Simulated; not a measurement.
# The cost of calculations on SnC126

The system is a supercell of composition SnC126 with a charge of −2 per cell. A run at the HSE06 level (127 atoms, 1×1×1 shifted k mesh) took 51 s, on one NVIDIA H100 GPU and 5 threads of an AMD EPYC 7R13 (Zen 3), building on an earlier run. Every run below took under a minute.

Cell: 127 atoms, edges of 10.102 Å, angles of 60°, 5.74 Å³ per atom. Single points with forces, run with an electronic-structure code. Settings: no spin polarisation. Each run used one NVIDIA H100 GPU and 5 threads of an AMD EPYC 7R13 (Zen 3).

| Method | Basis | k mesh | Gap (eV) | Largest force (eV/Å) | Wall time | Notes |
| --- | --- | --- | --- | --- | --- | --- |
| PBE | PAW (an earlier set), 420 eV | 2×2×2 shifted | 2.20 | 0.260 | 17 s | started from an earlier run; also populations and analysis of states |
| r²SCAN | PAW (an earlier set), 500 eV | 2×2×2 shifted | 2.47 | 0.502 | 14 s |  |
| HSE06 | PAW (an earlier set), 420 eV | 1×1×1 shifted | 3.52 | 0.184 | 51 s | started from an earlier run; also populations and analysis of states |

No ratio to PBE is drawn for r²SCAN or HSE06, since the runs differ in settings. A busy host probably lengthened the run of r²SCAN.

Each time is the wall time of a single run on a host shared with other jobs, which makes it rough. Other jobs may have used the GPU too. The times of the program are those of a development build of December 2026. Gaps lie between the cell's highest filled and lowest empty level on the k mesh. The 1×1×1 mesh is coarse, and a denser one would cost more. The results hold for the settings shown, and need not be converged.
